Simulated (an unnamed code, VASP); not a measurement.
# What PBE and r²SCAN cost for BeH2

The system is a crystal of composition BeH2. A run at the r²SCAN level (6 atoms, 12×12×12 k mesh) took 4.2 s in the unnamed code, on 2 threads of an Arm Neoverse V2.

Cell: 6 atoms, space group I4_1/amd, edges of 4.055 Å, angles of 133.3°, 133.3° and 68.1°, 5.78 Å³ per atom. Single points with forces, stress and bands on a path, run with the unnamed code. Settings: a 12×12×12 k mesh; no spin polarisation. Each run used 2 threads of an Arm Neoverse V2.
- PBE (plane waves to 420 eV with PAW): 1.9 s; gap 2.19 eV, pressure 0.9 GPa, largest force 0.092 eV/Å
- r²SCAN (plane waves to 500 eV with PAW): 4.2 s; gap 2.74 eV, pressure 0.0 GPa, largest force 0.001 eV/Å

No ratio is drawn from the two times, since the runs differ in settings.

Starting cell: 6 atoms, space group I4_1/amd, edges of 4.013 Å, angles of 132.8°, 132.8° and 69°, 5.69 Å³ per atom. Relaxation of cell and atoms, computed with VASP 6.6.1. Settings: plane waves to 600 eV with PAW (Be, H); a 10×10×10 k mesh; no spin polarisation; r²SCAN+rVV10. Result: relaxed volume 5.78 Å³/atom, gap 2.72 eV.

The r²SCAN run was launched with `dft run input.yaml --threads 2 --pin off --max-ram 3686MiB --backend cpu --events-out ev --progress --plain --runs-dir out`.

Times are wall-clock times, each measured once on a shared host, where other jobs can slow it. The unnamed code was a development build of December 2026, and later builds may differ in speed. Gaps are read on the k mesh, which can miss the band edges. Results belong to these settings; their convergence is not shown here.
